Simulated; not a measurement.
# How long does r²SCAN take for C2HBeN?

C2HBeN has 5 atoms, and is taken here as neutral and with spin multiplicity 1. A run at the r²SCAN-D4/def2-SVP level (56 basis functions) finished in 2.8 s, on 1 thread of an Intel Xeon at 2.5 GHz (Skylake/Cascade Lake).

Neighbour distances: C–N 1.30 Å, C–C 1.21 Å, Be–N 1.39 Å, C–H 1.05 Å. Single points, computed with an electronic-structure code. Each run used 1 thread of an Intel Xeon at 2.5 GHz (Skylake/Cascade Lake).

| Method | Basis | Energy (hartree) | Wall time | Notes |
| --- | --- | --- | --- | --- |
| r²SCAN-D4 | def2-SVP (56 functions) | −145.94919 | 2.8 s | no search from other starts |
| HF | STO-3G (21 functions) | −143.36868 | 0.70 s |  |

No ratio is drawn from the two times, since the runs differ in settings.

The r²SCAN-D4/def2-SVP run was launched with `dft run input.yaml --threads 1 --pin off --max-ram 2610MiB --events-out events.jsonl --progress --plain --runs-dir runs`.

Times are wall-clock times, each measured once on a host shared with other jobs, which makes it rough. The times of the program are those of a development build of December 2026. Unless noted, its times include a search for a lower state from other starts. The results hold for the settings shown, and need not be converged.
